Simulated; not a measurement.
# What PBE and B3LYP cost for C4H12SW

C4H12SW has 18 atoms, and is taken here with a charge of −1 and with spin multiplicity 2. A run at the B3LYP-D4/def2-TZVPD level (345 basis functions) finished in 15 s, on 4 threads of an Intel Xeon Platinum 8581C (Emerald Rapids), building on an earlier run. Every run below took under a minute.

Neighbour distances: W–S 2.13 Å, W–C 2.14 Å, C–H 1.10 Å. Single points, computed with an electronic-structure code. Settings: def2-TZVPD (345 functions); unrestricted; no search from other starts; core potential. Each run used 4 threads of an Intel Xeon Platinum 8581C (Emerald Rapids).
- PBE-D4 (started from an earlier run): 7.5 s; energy −624.74836 hartree
- B3LYP-D4 (started from an earlier run): 15 s; energy −625.17556 hartree
- PBE0-D4: 17 s; energy −624.75404 hartree

No ratio to PBE-D4 is drawn for B3LYP-D4 or PBE0-D4, because of different settings or a start from an earlier run. The highest filled level lies above zero in at least one run, where the extra charge is then held only by the finite basis.

The B3LYP-D4 run was launched with `dft run in.yaml --threads 4 --pin off --events-out ev --progress --plain --max-ram 4787MiB`.

Each time is the wall time of a single run on a host shared with other jobs, which makes it rough. The times of the program are those of a development build of December 2026. Results belong to these settings; their convergence is not shown here.
